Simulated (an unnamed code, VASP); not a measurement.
# Rb5K3Cl8: results and run times by method

The system is a periodic cell of composition Rb5K3Cl8. A run at the r²SCAN level (64 atoms, 1×1×1 shifted k mesh) took 8.5 s in the unnamed code, on one NVIDIA GB300 GPU and 8 threads of an Arm Neoverse V2.

Cell: 64 atoms, space group P1, edges of 12.879 Å, angles of 90°, 33.38 Å³ per atom. Single point with forces, populations and analysis of states, run with the unnamed code. Settings: plane waves to 500 eV with PAW; a 1×1×1 shifted k mesh; no spin polarisation; symmetry off. r²SCAN took 8.5 s on one NVIDIA GB300 GPU and 8 threads of an Arm Neoverse V2. Result: gap 6.14 eV, largest force 0.023 eV/Å.

The cell is the same as above. Single point with forces, stress and fields on a grid, computed with VASP 6.6.1. Settings: plane waves to 500 eV with PAW (Cl, K_sv, Rb_sv); a 1×1×1 shifted k mesh; no spin polarisation; symmetry off; PBEsol. Result: gap 5.37 eV, pressure 0.0 GPa, largest force 0.005 eV/Å.

The r²SCAN run was launched with `dft run in.yaml --threads 8 --pin off --max-ram 118750MiB --runs-dir r --events-out ev --progress --plain --backend cuda --devices 0,`.

Times are wall-clock times, each measured once on a shared host, where other jobs can slow it. Other jobs may have used the GPU too. The times of the unnamed code are those of a development build of December 2026. Gaps are read on the k mesh, which can miss the band edges. Results belong to these settings; their convergence is not shown here.
